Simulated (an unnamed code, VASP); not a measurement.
# The cost of calculations on Pb32S33

The system is a supercell of composition Pb32S33 with a charge of −1 per cell. A run at the HSE06 level (65 atoms, 1×1×1 shifted k mesh) needed 1.9 min in the unnamed code, on one NVIDIA H100 GPU and 4 threads of an AMD EPYC 7R13 (Zen 3).

Cell: 65 atoms, edges of 11.800 Å, angles of 90°, 25.28 Å³ per atom. Single point with forces, populations and analysis of states, computed with the unnamed code. Settings: plane waves to 420 eV with PAW; a 1×1×1 shifted k mesh; spin-polarised; symmetry off. HSE06 took 1.9 min on one NVIDIA H100 GPU and 4 threads of an AMD EPYC 7R13 (Zen 3). Result: largest force 0.123 eV/Å.

At one k point in this cell, the results of HSE06 may be off.

Cell: 65 atoms, edges of 11.800 Å, angles of 90°, 25.28 Å³ per atom. Its atoms' positions may differ from those above. Single point with forces, populations and analysis of states, run with the unnamed code. Settings: plane waves to 500 eV with PAW; a 1×1×1 shifted k mesh; spin-polarised; symmetry off. r²SCAN took 14 s on one NVIDIA H100 GPU and 4 threads of an AMD EPYC 7R13 (Zen 3). Result: gap 0.66 eV, largest force 0.169 eV/Å, net moment 1.00 μB.

Cell: 65 atoms, edges of 11.800 Å, angles of 90°, 25.28 Å³ per atom. Its atoms' positions may differ from those above. Single point with forces, stress and populations, run with VASP 6.6.1. Settings: plane waves to 400 eV with PAW (Pb_d, S); a 1×1×1 shifted k mesh; spin-polarised; symmetry off. PBEsol result: largest force 0.083 eV/Å.

The HSE06 run was launched with `dft run in.yaml --threads 4 --pin off --max-ram 38950MiB --runs-dir r --events-out ev --progress --plain --backend cuda --devices 0, --max-vram 37GiB`.

Times are wall-clock times, each measured once on a shared host, where other jobs can slow it. Other jobs may have used the GPU too. The unnamed code was a development build of December 2026, and later builds may differ in speed. With spin, its times can include a search for a lower state. Gaps lie between the cell's highest filled and lowest empty level on the k mesh. The results hold for the settings shown, and need not be converged.
